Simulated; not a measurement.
# The cost of calculations on C4H3BClF

C4H3BClF (SMILES FC1=CC=C(Cl)B1) has 10 atoms, and is taken here as neutral and with spin multiplicity 1. A run at the r²SCAN-D4/def2-SVP level (117 basis functions) took 1.1 s, on 2 threads of an Intel Xeon 6975P-C (Granite Rapids). Every run below took under ten seconds.

Neighbour distances include: C–Cl 1.72 Å, C–F 1.35 Å, C–C 1.34 to 1.48 Å, B–C 1.57 to 1.58 Å. Single points, computed with an electronic-structure code. Hardware for each run: 2 threads of an Intel Xeon 6975P-C (Granite Rapids).

| Method | Basis | Energy (hartree) | HOMO–LUMO gap (eV) | Wall time | Notes |
| --- | --- | --- | --- | --- | --- |
| r²SCAN-D4 | def2-SVP (117 functions) | −738.51119 | 1.25 | 1.1 s | no search from other starts |
| HF | STO-3G (42 functions) | −728.27992 | – | 0.16 s |  |

No ratio is drawn from the two times, since the runs differ in settings.

The r²SCAN-D4/def2-SVP run was launched with `dft run input.yaml --threads 2 --pin off --max-ram 5220MiB --events-out events.jsonl --progress --plain --runs-dir runs`.

Each time is the wall time of a single run on a host shared with other jobs, which makes it rough. The program was a development build of December 2026, and later builds may differ in speed. Unless noted, its times include a search for a lower state from other starts. The results hold for the settings shown, and need not be converged.
